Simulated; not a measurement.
# What PBE and B3LYP cost for C4Ge2

C4Ge2 has 6 atoms, and is taken here with a charge of −1 and with spin multiplicity 2. A run at the B3LYP-D4/def2-TZVPD level (256 basis functions) needed 18 s, on 4 threads of an Arm Neoverse V2, building on an earlier run. Every run below took under a minute.

Neighbour distances: Ge–C 1.98 Å, C–C 1.26 Å. Single points, computed with an electronic-structure code. Settings: def2-TZVPD (256 functions); unrestricted; no search from other starts. Each one ran with 4 threads of an Arm Neoverse V2.

| Method | Energy (hartree) | Wall time | Notes |
| --- | --- | --- | --- |
| PBE-D4 | −4305.53552 | 9.0 s | started from an earlier run |
| B3LYP-D4 | −4306.44304 | 18 s | started from an earlier run |
| PBE0-D4 | −4305.62371 | 27 s |  |

No ratio to PBE-D4 is drawn for B3LYP-D4 or PBE0-D4, because of different settings or a start from an earlier run. The highest filled level lies above zero in at least one run, where the extra charge is then held only by the finite basis.

The B3LYP-D4 run was launched with `dft run in.yaml --threads 4 --pin off --events-out ev --progress --plain --max-ram 4787MiB`.

Times are wall-clock times, each measured once on a host shared with other jobs, which makes it rough. The program was a development build of December 2026, and later builds may differ in speed. The results hold for the settings shown, and need not be converged.
